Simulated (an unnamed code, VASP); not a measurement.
# The cost of calculations on K2TeBr6

The system is a periodic cell of composition K2TeBr6. A run at the HSE06 level (9 atoms, 2×2×2 k mesh) needed 7.1 min in VASP, with 1 MPI rank on an Intel Xeon Platinum 8488C (Sapphire Rapids).

Cell: 9 atoms, edges of 7.492 Å, angles of 60°, 60° and 90°, 33.04 Å³ per atom. Single point with forces and stress, computed with VASP 6.6.1. Settings: plane waves to 400 eV with PAW (Br, K_sv, Te); a 2×2×2 k mesh; no spin polarisation. HSE06 (PRECFOCK = Fast) took 7.1 min with 1 MPI rank on an Intel Xeon Platinum 8488C (Sapphire Rapids). Result: gap 2.58 eV, pressure 1.7 GPa, largest force 0.205 eV/Å.

The time of HSE06 includes a first step with PBE, which took 39 s.

Starting cell: 9 atoms, edges of 7.656 Å, angles of 120°, 120° and 90°, 35.26 Å³ per atom. Relaxation of cell and atoms, run with the unnamed code. Settings: plane waves to 420 eV with PAW; a 6×6×6 k mesh; no spin polarisation; PBEsol. Result: relaxed volume 33.32 Å³/atom, gap 1.76 eV.

Each step of the HSE06 run was launched with `mpirun -np 1 vasp_std > vasp.out`.

Each time is the wall time of a single run on a shared host, where other jobs can slow it. The unnamed code was a development build of December 2026. Gaps are read on the k mesh, which can miss the band edges. The results hold for the settings shown, and need not be converged.
